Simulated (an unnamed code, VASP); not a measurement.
# What r²SCAN cost for SrC2

The system is a crystal of composition SrC2. A relaxation of cell and atoms at the r²SCAN+rVV10 level (3 atoms, 6×6×6 k mesh) needed 5.4 min in VASP, with 1 MPI rank on an Intel Xeon.

Starting cell: 3 atoms, space group Fm-3m, edges of 4.196 Å, angles of 60°, 17.41 Å³ per atom. Relaxation of cell and atoms, run with VASP 6.6.1. Settings: plane waves to 660 eV with PAW (C, Sr_sv); a 6×6×6 k mesh; no spin polarisation. r²SCAN+rVV10 took 5.4 min with 1 MPI rank on an Intel Xeon. Result: relaxed volume 18.23 Å³/atom, gap 0.12 eV.

The time of r²SCAN+rVV10 includes a first relaxation with PBE, which took 26 s.

Starting cell: 12 atoms, space group P1, edges of 8.556, 4.169 and 8.345 Å, angles of 60.8°, 60.2° and 60.2°, 17.70 Å³ per atom. Relaxation of cell and atoms, run with the unnamed code. Further output: fields on a grid. Settings: plane waves to 420 eV with PAW; a 6×6×6 k mesh; no spin polarisation; PBEsol. Result: relaxed volume 18.51 Å³/atom, gap 2.36 eV.

Each step of the r²SCAN+rVV10 run was launched with `mpirun -np 1 vasp_std > vasp.out`.

Times are wall-clock times, each measured once on a host shared with other jobs, which makes it rough. The unnamed code was a development build of December 2026. Gaps are read on the k mesh, which can miss the band edges. Results belong to these settings; their convergence is not shown here.
